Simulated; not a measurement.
# Timings for C2H9GeN: HF and r²SCAN

C2H9GeN (SMILES N.[CH2]=[GeH][CH3]) has 13 atoms, and is taken here as neutral and with spin multiplicity 1. A run at the r²SCAN-D4/def2-SVP level (119 basis functions) took 1.7 s, on 2 threads of an Arm Neoverse V2. Every run below took under ten seconds.

Neighbour distances: Ge–C 1.82 to 1.98 Å, Ge–H 1.53 Å, N–H 1.01 Å, C–H 1.08 to 1.09 Å. No bond of normal length joins C2H6Ge and NH3, which come within 2.58 Å. Single points, computed with an electronic-structure code. Each run used 2 threads of an Arm Neoverse V2.

| Method | Basis | Energy (hartree) | Wall time | Notes |
| --- | --- | --- | --- | --- |
| r²SCAN-D4 | def2-SVP (119 functions) | −2212.86988 | 1.7 s | no search from other starts |
| HF | STO-3G (42 functions) | −2185.43082 | 0.18 s |  |

No cost ratio is given, since the runs differ in settings.

The r²SCAN-D4/def2-SVP run was launched with `dft run input.yaml --threads 2 --pin off --max-ram 4350MiB --events-out events.jsonl --progress --plain --runs-dir runs`.

Each time is the wall time of a single run on a host shared with other jobs, which makes it rough. The times of the program are those of a development build of December 2026. Unless noted, its times include a search for a lower state from other starts. Results belong to these settings; their convergence is not shown here.
